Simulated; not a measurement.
# C4H7B2N at 2 levels of theory: results, times and hardware

C4H7B2N (SMILES BC1=CC(N)=CB1) has 14 atoms, and is taken here as neutral and with spin multiplicity 1. A run at the r²SCAN-D4/def2-SVP level (133 basis functions) took 5.7 s, on 2 threads of an AMD EPYC (Zen 3). Every run below took under ten seconds.

Neighbour distances include: C–N 1.35 Å, C–C 1.35 to 1.48 Å, B–C 1.52 to 1.62 Å, N–H 1.00 Å. Single points, run with an electronic-structure code. Each one ran with 2 threads of an AMD EPYC (Zen 3).

| Method | Basis | Energy (hartree) | HOMO–LUMO gap (eV) | Wall time | Notes |
| --- | --- | --- | --- | --- | --- |
| r²SCAN-D4 | def2-SVP (133 functions) | −260.67150 | 1.72 | 5.7 s | no search from other starts |
| HF | STO-3G (42 functions) | −256.09637 | – | 0.70 s |  |

No cost ratio is given, since the runs differ in settings.

The r²SCAN-D4/def2-SVP run was launched with `dft run input.yaml --threads 2 --pin off --max-ram 5220MiB --events-out events.jsonl --progress --plain --runs-dir runs`.

Each time is the wall time of a single run on a host shared with other jobs, which makes it rough. The times of the program are those of a development build of December 2026. Unless noted, its times include a search for a lower state from other starts. Results belong to these settings; their convergence is not shown here.
